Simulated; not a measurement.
# The cost of calculations on AlSiH3SeF

AlSiH3SeF (SMILES [F][AlH2-][SiH+][Se]) has 7 atoms, and is taken here as neutral and with spin multiplicity 2. A run at the r²SCAN-D4/def2-SVP level (97 basis functions) needed 3.3 s, on 2 threads of an Arm Neoverse V2. Every run below took under ten seconds.

Neighbour distances include: Si–Se 2.12 Å, Al–Si 2.54 Å, Al–F 1.65 Å, Si–H 1.47 Å. Single points, computed with an electronic-structure code. Settings: unrestricted. Hardware for each run: 2 threads of an Arm Neoverse V2.
- r²SCAN-D4 (def2-SVP, 97 functions; no search from other starts): 3.3 s; energy −3034.50660 hartree
- HF (STO-3G, 44 functions): 1.1 s; energy −2997.94045 hartree

No cost ratio is given, since the runs differ in settings.

The r²SCAN-D4/def2-SVP run was launched with `dft run input.yaml --threads 2 --pin off --max-ram 4350MiB --events-out events.jsonl --progress --plain --runs-dir runs`.

Each time is the wall time of a single run on a host shared with other jobs, which makes it rough. The times of the program are those of a development build of December 2026. Unless noted, its times include a search for a lower state from other starts. Results belong to these settings; their convergence is not shown here.
